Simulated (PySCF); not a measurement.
# How long does PBE0 take for C6H2FNS?

C6H2FNS (SMILES C#CC(F)C(=C=S)C#N) has 11 atoms, and is taken here as neutral and with spin multiplicity 1. A TDDFT calculation at the PBE0/def2-SVPD level (206 basis functions) took 40 s in PySCF, on 1 thread of an Intel Xeon Platinum 8488C (Sapphire Rapids).

Neighbour distances include: C–S 1.54 Å, C–F 1.38 Å, C–N 1.15 Å, C–C 1.20 to 1.53 Å. TDDFT calculation with polarisability and fields on a grid, run with PySCF 2.14.0 (with in-house routines). Settings: def2-SVPD (206 functions); density fitting; continuum solvent, acetonitrile. PBE0 (6 singlets) took 40 s on 1 thread of an Intel Xeon Platinum 8488C (Sapphire Rapids). Result: lowest singlet excitation 2.45 eV, HOMO–LUMO gap 4.13 eV.

The geometry is the same as above. NMR calculation with field gradients and fields on a grid, computed with PySCF 2.14.0 (with in-house routines). Settings: pcSseg-1 (170 functions); density fitting; continuum solvent, acetonitrile. KT2 took 24 s on 1 thread of an Intel Xeon Platinum 8488C (Sapphire Rapids). Result: mean C shielding 74.6 ppm, mean H shielding 26.92 ppm, HOMO–LUMO gap 2.23 eV.

Each time is the wall time of a single run on a host shared with other jobs, which makes it rough. The results hold for the settings shown, and need not be converged.
